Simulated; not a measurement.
What HF and r²SCAN cost for SiNHSO

SiNHSO (SMILES O=[SiH]N=S) has 5 atoms, and is taken here as neutral and with spin multiplicity 1. A run at the r²SCAN-D4/def2-SVP level (69 basis functions) took 2.8 s, on 1 thread of an Arm Neoverse V1. Every run below took under ten seconds.

Neighbour distances: N–S 1.54 Å, Si–O 1.51 Å, Si–N 1.71 Å, Si–H 1.44 Å. Single points, computed with an electronic-structure code. Hardware for each run: 1 thread of an Arm Neoverse V1.

Method     Basis                    Energy (hartree)  Wall time  Notes
r²SCAN-D4  def2-SVP (69 functions)  −817.75156        2.8 s      no search from other starts
HF         STO-3G (29 functions)    −806.76785        0.26 s

No cost ratio is given, since the runs differ in settings.

The r²SCAN-D4/def2-SVP run was launched with:
    dft run input.yaml --threads 1 --pin off --max-ram 2610MiB --events-out events.jsonl --progress --plain --runs-dir runs

Times are wall-clock times, each measured once on a host shared with other jobs, which makes it rough. The program was a development build of December 2026, and later builds may differ in speed. Unless noted, its times include a search for a lower state from other starts. The results hold for the settings shown, and need not be converged.
